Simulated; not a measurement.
# What LDA and CCSD(T) cost for C2H6BFOSi

C2H6BFOSi has 12 atoms, and is taken here as neutral and with spin multiplicity 1. A run at the CCSD(T)/def2-TZVPP level (281 basis functions) finished in 3.8 min, on 4 threads of an Arm Neoverse V2.

Neighbour distances include: Si–O 1.67 Å, Si–C 1.87 to 2.27 Å, B–F 1.32 Å, C–O 1.46 Å. Single points, computed with an electronic-structure code. Hardware for each run: 4 threads of an Arm Neoverse V2.

| Method | Basis | Energy (hartree) | Correlation energy (hartree) | HOMO–LUMO gap (eV) | Dipole (D) | Wall time | Notes |
| --- | --- | --- | --- | --- | --- | --- | --- |
| LDA | def2-TZVPP (281 functions) | −566.05446 | – | 4.10 | – | 1.3 s |  |
| revPBE-D4 | def2-TZVPP (281 functions) | −569.28536 | – | 4.36 | – | 2.1 s |  |
| B97M-V | def2-TZVPP (281 functions) | −569.29443 | – | 4.98 | – | 10 s |  |
| r²SCAN-D4 | def2-TZVPP (281 functions) | −569.24507 | – | 4.94 | 1.72 | 4.9 s | also forces |
| HSE06-D4 | def2-TZVPP (281 functions) | −568.96914 | – | 5.95 | – | 3.2 s |  |
| PBE0-D4 | def2-TZVPP (281 functions) | −568.99019 | – | 6.74 | – | 2.9 s |  |
| ωB97X-V | def2-TZVPP (281 functions) | −569.28456 | – | 11.32 | – | 8.0 s |  |
| B2PLYP | def2-TZVPP (281 functions) | −569.09405 | – | – | – | 5.5 s | 10 frozen orbitals |
| MP2 | def2-QZVPP (535 functions) | −568.46973 | −1.10952 | – | – | 24 s | 10 frozen orbitals |
| RPA@PBE | def2-TZVPP (281 functions) | −568.93837 | −1.67232 | – | – | 6.0 s | 10 frozen orbitals |
| CCSD(T) | def2-TZVPP (281 functions) | −568.44856 | −1.11025 | – | – | 3.8 min | 10 frozen orbitals |

On like hardware and at like settings, B2PLYP/def2-TZVPP took about 4.2 times as long as LDA/def2-TZVPP, RPA@PBE/def2-TZVPP about 4.6 times and CCSD(T)/def2-TZVPP about 180 times. No ratio to LDA/def2-TZVPP is drawn for r²SCAN-D4/def2-TZVPP or MP2/def2-QZVPP, since the runs differ in settings.

The CCSD(T)/def2-TZVPP run was launched with `dft run in.yaml --threads 4 --pin off --events-out ev --progress --plain --max-ram 10444MiB`.

Times are wall-clock times, each measured once on a shared host, where other jobs can slow it. The program was a development build of December 2026, and later builds may differ in speed. Unless noted, its times include a search for a lower state from other starts. Results belong to these settings; their convergence is not shown here.
